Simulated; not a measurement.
# C5H15CoO6 at 8 levels of theory: results, times and hardware

C5H15CoO6 has 27 atoms, and is taken here with a charge of +2 and with spin multiplicity 5, which need not be its ground state. A run at the RPA@PBE/def2-TZVP level (476 basis functions) needed 18 s, on one NVIDIA H100 GPU and 2 threads of an AMD EPYC 7R13 (Zen 3), building on an earlier run. Every run below took under a minute.

Neighbour distances include: Co–O 1.90 to 2.10 Å, C–O 1.27 Å, C–C 1.43 to 1.49 Å, O–H 0.97 Å. Single points, run with an electronic-structure code. Settings: unrestricted; no search from other starts. Hardware for each run: one NVIDIA H100 GPU and 2 threads of an AMD EPYC 7R13 (Zen 3).

| Method | Basis | Energy (hartree) | Correlation energy (hartree) | Wall time | Notes |
| --- | --- | --- | --- | --- | --- |
| PBE-D4 | def2-TZVP (476 functions) | −2032.53792 | – | 24 s | density fitting; started from an earlier run |
| r²SCAN-D4 | def2-TZVP (476 functions) | −2033.16458 | – | 27 s | density fitting; started from an earlier run |
| HF | 6-31G (156 functions) | −2027.86401 | – | 8.5 s |  |
| HSE06-D4 | def2-TZVP (476 functions) | −2032.51527 | – | 17 s | density fitting; started from an earlier run |
| PBE0-D4 | def2-TZVP (476 functions) | −2032.55362 | – | 22 s | density fitting; started from an earlier run |
| ωB97M-V | def2-TZVP (476 functions) | −2033.17093 | – | 33 s | density fitting; started from an earlier run |
| MP2 | def2-TZVP (476 functions) | −2031.22775 | −2.68496 | 9.1 s | 16 frozen orbitals; started from an earlier run |
| RPA@PBE | def2-TZVP (476 functions) | −2032.53561 | −4.32341 | 18 s | 16 frozen orbitals; started from an earlier run |

No ratio to PBE-D4/def2-TZVP is drawn for the higher levels, because of different settings or a start from an earlier run. ⟨S²⟩ of the unrestricted determinant reaches 6.21, against 6.00 for a pure spin state. A busy host probably lengthened several of these runs.

The RPA@PBE/def2-TZVP run was launched with `dft run in.yaml --threads 2 --pin off --events-out ev --progress --plain --max-ram 32768MiB --backend cuda --devices 0, --max-vram 18GiB`.

Times are wall-clock times, each measured once on a shared host, where other jobs can slow it. Other jobs may have used the GPU too. The times of the program are those of a development build of December 2026. The results hold for the settings shown, and need not be converged.
